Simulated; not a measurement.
# How long does B2PLYP take for CH5ClInN?

CH5ClInN (SMILES C[NH][InH][Cl]) has 9 atoms, and is taken here as neutral and with spin multiplicity 3, which need not be its ground state. A run at the B2PLYP/def2-TZVPD level (221 basis functions) finished in 19 s, on 4 threads of an Intel Xeon 6975P-C (Granite Rapids).

Neighbour distances include: In–Cl 2.64 Å, In–N 2.08 Å, C–N 1.61 Å, In–H 1.78 Å. The geometry need not be a minimum. Single point with forces, computed with an electronic-structure code. Settings: def2-TZVPD (221 functions); unrestricted; scalar-relativistic; core potential. B2PLYP (11 frozen orbitals) took 19 s on 4 threads of an Intel Xeon 6975P-C (Granite Rapids). Result: energy −746.87197 hartree.

Another geometry was used too. Neighbour distances include: In–Cl 2.24 Å, In–N 2.07 Å, C–N 1.39 Å, In–H 1.69 Å. The geometry need not be a minimum. Single point with forces, computed with an electronic-structure code. Settings: def2-mTZVPP (131 functions); unrestricted; core potential. HF took 3.3 s on 4 threads of an Intel Xeon 6975P-C (Granite Rapids). Result: energy −743.88982 hartree, dipole 8.08 D.

The B2PLYP/def2-TZVPD run was launched with `dft run in.yaml --threads 4 --pin off --events-out ev --progress --plain --max-ram 10444MiB`.

Each time is the wall time of a single run on a shared host, where other jobs can slow it. The program was a development build of December 2026, and later builds may differ in speed. Unless noted, its times include a search for a lower state from other starts. The results hold for the settings shown, and need not be converged.
